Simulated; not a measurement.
# What HF and r²SCAN cost for C2H10BNO

C2H10BNO (SMILES [NH3+][BH2-]CCO) has 15 atoms, and is taken here as neutral and with spin multiplicity 1. A run at the r²SCAN-D4/def2-SVP level (120 basis functions) needed 2.4 s, on 2 threads of an Intel Xeon at 2.7 GHz. Every run below took under ten seconds.

Neighbour distances include: C–O 1.41 Å, C–C 1.53 Å, B–N 1.65 Å, B–C 1.63 Å. Single points, computed with an electronic-structure code. Hardware for each run: 2 threads of an Intel Xeon at 2.7 GHz.
- r²SCAN-D4 (def2-SVP, 120 functions; no search from other starts): 2.4 s; energy −236.73959 hartree
- HF (STO-3G, 35 functions): 0.37 s; energy −232.58981 hartree

No ratio is drawn from the two times, since the runs differ in settings.

The r²SCAN-D4/def2-SVP run was launched with `dft run input.yaml --threads 2 --pin off --max-ram 4350MiB --events-out events.jsonl --progress --plain --runs-dir runs`.

Times are wall-clock times, each measured once on a host shared with other jobs, which makes it rough. The times of the program are those of a development build of December 2026. Unless noted, its times include a search for a lower state from other starts. Results belong to these settings; their convergence is not shown here.
